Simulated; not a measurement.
# CH8InNSi at 11 levels of theory: results, times and hardware

CH8InNSi (SMILES N[SiH2][CH2][InH2]) has 12 atoms, and is taken here as neutral and with spin multiplicity 1. A run at the CCSD(T)/def2-TZVPP level (266 basis functions) needed 6.6 min, on 4 threads of an Arm Neoverse N1. Every run below took under ten minutes.

Neighbour distances include: In–C 2.16 Å, Si–N 1.72 Å, Si–C 1.85 Å, In–H 1.73 Å. Single points, computed with an electronic-structure code. Settings: core potential. Each one ran with 4 threads of an Arm Neoverse N1.

| Method | Basis | Energy (hartree) | Correlation energy (hartree) | HOMO–LUMO gap (eV) | Dipole (D) | Wall time | Notes |
| --- | --- | --- | --- | --- | --- | --- | --- |
| LDA | def2-TZVPP (266 functions) | −574.99736 | – | 3.30 | – | 2.3 s |  |
| revPBE-D4 | def2-TZVPP (266 functions) | −577.33129 | – | 3.54 | – | 3.9 s |  |
| B97M-V | def2-TZVPP (266 functions) | −577.27573 | – | 3.86 | – | 17 s |  |
| r²SCAN-D4 | def2-TZVPP (266 functions) | −577.33901 | – | 4.04 | 1.58 | 9.5 s | also forces |
| HSE06-D4 | def2-TZVPP (266 functions) | −577.10297 | – | 4.79 | – | 6.5 s |  |
| PBE0-D4 | def2-TZVPP (266 functions) | −577.11756 | – | 5.55 | – | 6.0 s |  |
| r²SCAN0-D4 | def2-TZVPP (266 functions) | −577.29320 | – | 5.91 | – | 10 s |  |
| PBE-QIDH | def2-TZVPP (266 functions) | −576.81076 | – | – | – | 11 s | 11 frozen orbitals |
| MP2 | def2-QZVPP (506 functions) | −576.23114 | −1.04157 | – | – | 39 s | 11 frozen orbitals |
| RPA@PBE | def2-TZVPP (266 functions) | −576.45032 | −1.33450 | – | – | 12 s | 11 frozen orbitals |
| CCSD(T) | def2-TZVPP (266 functions) | −576.06066 | −0.88670 | – | – | 6.6 min | 11 frozen orbitals |

With matching settings and hardware, PBE-QIDH/def2-TZVPP took about 4.8 times as long as LDA/def2-TZVPP, RPA@PBE/def2-TZVPP about 5.0 times and CCSD(T)/def2-TZVPP about 170 times. No ratio to LDA/def2-TZVPP is drawn for r²SCAN-D4/def2-TZVPP or MP2/def2-QZVPP, since the runs differ in settings.

The CCSD(T)/def2-TZVPP run was launched with `dft run in.yaml --threads 4 --pin off --events-out ev --progress --plain --max-ram 10444MiB`.

Times are wall-clock times, each measured once on a host shared with other jobs, which makes it rough. The program was a development build of December 2026, and later builds may differ in speed. Unless noted, its times include a search for a lower state from other starts. The results hold for the settings shown, and need not be converged.
